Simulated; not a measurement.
What PBE and CCSD(T) cost for SBrF6

SBrF6 (SMILES FS(F)(F)(F)(F)F.[Br-]) has 8 atoms, and is taken here with a charge of −1 and with spin multiplicity 1. A run at the CCSD(T)/def2-TZVPPD level (348 basis functions) took 13 s, on one NVIDIA H100 GPU and 2 threads of an AMD EPYC 7R13 (Zen 3). Every run below took under a minute.

Neighbour distances: S–F 1.54 to 1.59 Å. No bond of normal length joins Br and SF6, which come within 3.29 Å. Single points, computed with an electronic-structure code.

Method     Basis                        Energy (hartree)  Correlation energy (hartree)  Wall time  Hardware                                            Notes
PBE-D4     def2-TZVPPD (348 functions)  −3570.63122       –                             2.9 s      1 × NVIDIA H100 + 2 threads, AMD EPYC 7R13 (Zen 3)
revPBE-D4  def2-TZVPPD (348 functions)  −3571.24287       –                             3.3 s      1 × NVIDIA H100 + 2 threads, AMD EPYC 7R13 (Zen 3)
B97M-V     def2-TZVPPD (348 functions)  −3570.94897       –                             3.6 s      1 × NVIDIA H100 + 2 threads, AMD EPYC 7R13 (Zen 3)
r²SCAN-D4  def2-TZVPPD (348 functions)  −3571.46251       –                             3.1 s      1 × NVIDIA H100 + 2 threads, AMD EPYC 7R13 (Zen 3)
HF         STO-3G (57 functions)        −3525.43494       –                             0.71 s     2 threads, AMD EPYC 7R13 (Zen 3)
B3LYP-D4   def2-TZVPPD (348 functions)  −3571.77120       –                             2.6 s      1 × NVIDIA H100 + 2 threads, AMD EPYC 7R13 (Zen 3)
HSE06-D4   def2-TZVPPD (348 functions)  −3570.70929       –                             2.7 s      1 × NVIDIA H100 + 2 threads, AMD EPYC 7R13 (Zen 3)
ωB97M-V    def2-TZVPPD (348 functions)  −3571.43478       –                             4.3 s      1 × NVIDIA H100 + 2 threads, AMD EPYC 7R13 (Zen 3)
B2PLYP     def2-TZVPPD (348 functions)  −3570.90823       –                             3.7 s      1 × NVIDIA H100 + 2 threads, AMD EPYC 7R13 (Zen 3)  20 frozen orbitals
MP2        def2-QZVPPD (573 functions)  −3569.42682       −2.49980                      5.5 s      1 × NVIDIA H100 + 2 threads, AMD EPYC 7R13 (Zen 3)  20 frozen orbitals
CCSD(T)    def2-TZVPPD (348 functions)  −3568.93059       −2.09066                      13 s       1 × NVIDIA H100 + 2 threads, AMD EPYC 7R13 (Zen 3)  20 frozen orbitals

No ratio to PBE-D4/def2-TZVPPD is drawn for the higher levels, because of different settings or a GPU on a shared host.

The CCSD(T)/def2-TZVPPD run was launched with:
    dft run in.yaml --threads 2 --pin off --events-out ev --progress --plain --max-ram 22528MiB --backend cuda --devices 0, --max-vram 18GiB

Each time is the wall time of a single run on a host shared with other jobs, which makes it rough. Other jobs may have used the GPU too. The times of the program are those of a development build of December 2026. Unless noted, its times include a search for a lower state from other starts. Results belong to these settings; their convergence is not shown here.
